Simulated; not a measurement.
# Timings for CaSiH3F: r²SCAN and PBE0

CaSiH3F (SMILES [F][Ca][SiH3]) has 6 atoms, and is taken here as neutral and with spin multiplicity 3, which need not be its ground state. A run at the PBE0/def2-TZVPD level (146 basis functions) needed 11 s, on 2 threads of an Arm Neoverse V1.

Neighbour distances: Ca–Si 2.95 Å, Ca–F 1.96 Å, Si–H 1.50 Å. Single point, run with an electronic-structure code. Settings: def2-TZVPD (146 functions); unrestricted. PBE0 took 11 s on 2 threads of an Arm Neoverse V1. Result: energy −1068.33831 hartree.

Another geometry was used too. Neighbour distances: Ca–Si 2.67 Å, Ca–F 1.85 Å, Si–H 1.48 to 1.49 Å. Single point, run with an electronic-structure code. Settings: def2-SVP (71 functions); unrestricted; no search from other starts. r²SCAN-D4 took 3.3 s on 2 threads of an Arm Neoverse V1. Result: energy −1068.30478 hartree.

The PBE0/def2-TZVPD run was launched with `dft run input.yaml --threads 2 --pin off --max-ram 4350MiB --events-out events.jsonl --progress --plain --runs-dir runs`.

Times are wall-clock times, each measured once on a host shared with other jobs, which makes it rough. The times of the program are those of a development build of December 2026. Unless noted, its times include a search for a lower state from other starts. Results belong to these settings; their convergence is not shown here.
